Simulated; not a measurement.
# How long does PBE0 take for C4H9ClGaN?

C4H9ClGaN (SMILES CC#[N+][GaH-]([Cl])[CH2]C) has 16 atoms, and is taken here as neutral and with spin multiplicity 3, which need not be its ground state. A run at the PBE0/def2-SVPD level (237 basis functions) took 54 s, on 4 threads of an Arm Neoverse V1. Every run below took under a minute.

Neighbour distances include: Ga–Cl 2.21 Å, Ga–N 2.15 Å, Ga–C 1.98 Å, C–N 1.15 Å. Single point, run with an electronic-structure code. Settings: def2-SVPD (237 functions); unrestricted. PBE0 took 54 s on 4 threads of an Arm Neoverse V1. Result: energy −2596.30180 hartree.

Another geometry was used too. Neighbour distances include: Ga–Cl 2.11 Å, Ga–N 2.16 Å, Ga–C 2.04 Å, C–N 1.15 Å. Single point, run with an electronic-structure code. Settings: def2-SVP (165 functions); unrestricted; no search from other starts. r²SCAN-D4 took 6.6 s on 4 threads of an Arm Neoverse V1. Result: energy −2596.78709 hartree.

The PBE0/def2-SVPD run was launched with `dft run input.yaml --threads 4 --pin off --max-ram 7830MiB --events-out events.jsonl --progress --plain --runs-dir runs`.

Times are wall-clock times, each measured once on a shared host, where other jobs can slow it. The times of the program are those of a development build of December 2026. Unless noted, its times include a search for a lower state from other starts. The results hold for the settings shown, and need not be converged.
